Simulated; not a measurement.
What PBE and CCSD(T) cost for AlB6

AlB6 has 7 atoms, and is taken here as neutral and with spin multiplicity 2. A run at the CCSD(T)/def2-TZVPP level (228 basis functions) needed 12 s, on one NVIDIA H100 GPU and 2 threads of an AMD EPYC 7R13 (Zen 3), building on an earlier run.

Neighbour distances: Al–B 2.09 to 2.43 Å, B–B 1.57 to 1.81 Å. Single points, run with an electronic-structure code. Settings: unrestricted; no search from other starts.

Method        Basis                       Energy (hartree)  Correlation energy (hartree)  Wall time  Hardware                                            Notes
PBE-D4        def2-TZVP (223 functions)   −390.97423        –                             6.0 s      2 threads, AMD EPYC 7R13 (Zen 3)                    started from an earlier run
r²SCAN-D4     def2-TZVP (223 functions)   −391.20792        –                             14 s       2 threads, AMD EPYC 7R13 (Zen 3)                    started from an earlier run
HF            6-31G (67 functions)        −389.58011        –                             1.2 s      2 threads, AMD EPYC 7R13 (Zen 3)
B3LYP-D4      def2-TZVP (223 functions)   −391.34827        –                             11 s       2 threads, AMD EPYC 7R13 (Zen 3)                    started from an earlier run
CAM-B3LYP-D4  def2-TZVP (223 functions)   −391.17785        –                             13 s       2 threads, AMD EPYC 7R13 (Zen 3)                    started from an earlier run
r²SCAN0-D4    def2-TZVP (223 functions)   −391.18346        –                             35 s       2 threads, AMD EPYC 7R13 (Zen 3)                    started from an earlier run
MP2           def2-TZVP (223 functions)   −390.37222        −0.63257                      10 s       2 threads, AMD EPYC 7R13 (Zen 3)                    11 frozen orbitals; started from an earlier run
RPA@PBE       def2-TZVP (223 functions)   −390.75320        −1.07900                      11 s       2 threads, AMD EPYC 7R13 (Zen 3)                    11 frozen orbitals; started from an earlier run
CCSD(T)       def2-TZVPP (228 functions)  −390.45572        −0.71600                      12 s       1 × NVIDIA H100 + 2 threads, AMD EPYC 7R13 (Zen 3)  11 frozen orbitals; started from an earlier run

No ratio to PBE-D4/def2-TZVP is drawn for the higher levels, because of different hardware or settings or a start from an earlier run. ⟨S²⟩ of the unrestricted determinant reaches 1.41, against 0.75 for a pure spin state. The T1 diagnostic reaches 0.066, so coupled cluster is less dependable here than usual.

The CCSD(T)/def2-TZVPP run was launched with:
    dft run in.yaml --threads 2 --pin off --events-out ev --progress --plain --max-ram 32768MiB --backend cuda --devices 0, --max-vram 18GiB

Each time is the wall time of a single run on a shared host, where other jobs can slow it. Other jobs may have used the GPU too. The program was a development build of December 2026, and later builds may differ in speed. The results hold for the settings shown, and need not be converged.
